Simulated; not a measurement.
# Timings for CH4BN: HF, MP2 and more

CH4BN has 7 atoms, and is taken here with a charge of −1 and with spin multiplicity 2. A run at the MP2/def2-SVPD level (92 basis functions) needed 25 s, on 1 thread of an Intel Xeon 6975P-C (Granite Rapids).

Neighbour distances: C–N 1.15 Å, B–N 1.45 Å, C–H 1.05 Å, B–H 1.19 Å. Single points, computed with an electronic-structure code. Settings: unrestricted. Hardware for each run: 1 thread of an Intel Xeon 6975P-C (Granite Rapids).

| Method | Basis | Energy (hartree) | Correlation energy (hartree) | Wall time | Notes |
| --- | --- | --- | --- | --- | --- |
| HF | def2-SVPD (92 functions) | −119.11775 | – | 24 s |  |
| B3LYP | 6-31G* (53 functions) | −119.99540 | – | 11 s |  |
| MP2 | def2-SVPD (92 functions) | −119.53461 | −0.41686 | 25 s | 3 frozen orbitals |

No ratio to HF/def2-SVPD is drawn for B3LYP/6-31G* or MP2/def2-SVPD, because of different settings or searches for a lower state. The highest filled level lies above zero in at least one run, where the extra charge is then held only by the finite basis.

The MP2/def2-SVPD run was launched with `dft run molecule.yaml --threads 1 --pin off --max-ram 2610MiB --events-out events.jsonl --progress --plain --runs-dir runs`.

Each time is the wall time of a single run on a host shared with other jobs, which makes it rough. The times of the program are those of a development build of December 2026. Unless noted, its times include a search for a lower state from other starts. The results hold for the settings shown, and need not be converged.
